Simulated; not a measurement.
# How long does CCSD(T) take for CuInBGeH2F?

CuInBGeH2F has 7 atoms, and is taken here as neutral and with spin multiplicity 1. A run at the CCSD(T)/def2-SVP level (127 basis functions) took 34 s, on 2 threads of an Intel Xeon 6975P-C (Granite Rapids). Every run below took under a minute.

Neighbour distances include: Cu–In 3.00 Å, Cu–Ge 2.47 Å, In–F 2.20 Å, Cu–F 1.93 Å. Single points, run with an electronic-structure code. Settings: core potential. Each one ran with 2 threads of an Intel Xeon 6975P-C (Granite Rapids).

| Method | Basis | Energy (hartree) | Correlation energy (hartree) | HOMO–LUMO gap (eV) | Dipole (D) | Wall time | Notes |
| --- | --- | --- | --- | --- | --- | --- | --- |
| PBE0 | def2-TZVPD (253 functions) | −4033.04559 | – | 3.50 | 3.30 | 14 s | also forces |
| MP2 | def2-TZVPP (252 functions) | −4030.65794 | −1.78223 | – | – | 17 s | 20 frozen orbitals |
| CCSD(T) | def2-SVP (127 functions) | −4029.24012 | −1.01125 | – | – | 34 s | 20 frozen orbitals |

No ratio to PBE0/def2-TZVPD is drawn for MP2/def2-TZVPP or CCSD(T)/def2-SVP, since the runs differ in settings.

The CCSD(T)/def2-SVP run was launched with `dft run input.yaml --threads 2 --pin off --max-ram 4350MiB --events-out events.jsonl --progress --plain --runs-dir runs`.

Each time is the wall time of a single run on a shared host, where other jobs can slow it. The program was a development build of December 2026, and later builds may differ in speed. Unless noted, its times include a search for a lower state from other starts. Results belong to these settings; their convergence is not shown here.
